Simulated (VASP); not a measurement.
The cost of calculations on Li

The system is a crystal of composition Li. A relaxation of cell and atoms at the r²SCAN level (1 atom, 21×21×20 k mesh) took 4.1 min in VASP, with 1 MPI rank on an Intel Xeon 6975P-C (Granite Rapids).

Starting cell: 1 atom, space group P6/mmm, edges of 2.946, 2.946 and 2.753 Å, angles of 90°, 90° and 120°, 20.70 Å³ per atom. Relaxations of cell and atoms, computed with VASP 6.6.1. Settings: plane waves to 600 eV with PAW (Li_sv); a 21×21×20 k mesh; no spin polarisation. Hardware for each run: 1 MPI rank on an Intel Xeon 6975P-C (Granite Rapids).

Method  Relaxed volume (Å³/atom)  Gap (eV)  Wall time
PBEsol  20.07                     none      34 s
r²SCAN  20.48                     none      4.1 min

No ratio is drawn from the two times, because of possibly different numbers of steps. The cell relaxes to 20.48 Å³ per atom with r²SCAN, against 20.07 with PBEsol. The time of r²SCAN includes a first step with PBE, which took 9.7 s.

Each step of the r²SCAN run was launched with:
    mpirun -np 1 vasp_std > vasp.out

Each time is the wall time of a single run on a host shared with other jobs, which makes it rough. The results hold for the settings shown, and need not be converged.
